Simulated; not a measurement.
# Timings for Si95C96: PBEsol and HSE06

The system is a supercell of composition Si95C96 with a charge of −2 per cell. A run at the HSE06 level (191 atoms, 1×1×1 shifted k mesh) finished in 4.7 min, on one NVIDIA GB300 GPU and 8 threads of an Arm Neoverse V2. Every run below took under five minutes.

Cell: 191 atoms, edges of 12.312, 15.994 and 10.076 Å, angles of 90°, 10.39 Å³ per atom. Single point with forces, populations and analysis of states, computed with an electronic-structure code. Settings: plane waves to 420 eV with PAW; a 1×1×1 shifted k mesh; spin-polarised; symmetry off. HSE06 took 4.7 min on one NVIDIA GB300 GPU and 8 threads of an Arm Neoverse V2. Result: largest force 0.804 eV/Å.

At one k point in this cell, the results of HSE06 may be off. The forces show that the atoms are well away from equilibrium.

Starting cell: 191 atoms, edges of 12.312, 15.994 and 10.076 Å, angles of 90°, 10.39 Å³ per atom. Its atoms' positions may differ from those above. Relaxation of the atoms, run with an electronic-structure code. Further output: populations. Settings: plane waves to 420 eV with PAW; a 1×1×1 shifted k mesh; spin-polarised; symmetry off. PBEsol took 31 s on one NVIDIA GB300 GPU and 8 threads of an Arm Neoverse V2. Result: gap 0.06 eV, net moment 2.00 μB.

The HSE06 run was launched with `dft run in.yaml --threads 8 --pin off --max-ram 118750MiB --runs-dir r --events-out ev --progress --plain --backend cuda --devices 0,`.

Each time is the wall time of a single run on a host shared with other jobs, which makes it rough. Other jobs may have used the GPU too. The times of the program are those of a development build of December 2026. With spin, its times can include a search for a lower state. Gaps lie between the cell's highest filled and lowest empty level on the k mesh. Results belong to these settings; their convergence is not shown here.
